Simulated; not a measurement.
# What HF and r²SCAN cost for CH4CaGe

CH4CaGe has 7 atoms, and is taken here as neutral and with spin multiplicity 1. A run at the r²SCAN-D4/def2-SVP level (90 basis functions) finished in 2.8 s, on 1 thread of an Intel Xeon 6975P-C (Granite Rapids). Every run below took under ten seconds.

Neighbour distances include: Ca–Ge 2.74 Å, Ge–C 1.86 Å, Ca–C 2.51 Å, Ca–H 1.74 to 2.56 Å. Single points, run with an electronic-structure code. Each run used 1 thread of an Intel Xeon 6975P-C (Granite Rapids).
- r²SCAN-D4 (def2-SVP, 90 functions; no search from other starts): 2.8 s; energy −2794.56941 hartree
- HF (STO-3G, 40 functions): 0.38 s; energy −2761.24401 hartree

No cost ratio is given, since the runs differ in settings.

The r²SCAN-D4/def2-SVP run was launched with `dft run input.yaml --threads 1 --pin off --max-ram 2610MiB --events-out events.jsonl --progress --plain --runs-dir runs`.

Each time is the wall time of a single run on a shared host, where other jobs can slow it. The times of the program are those of a development build of December 2026. Unless noted, its times include a search for a lower state from other starts. Results belong to these settings; their convergence is not shown here.
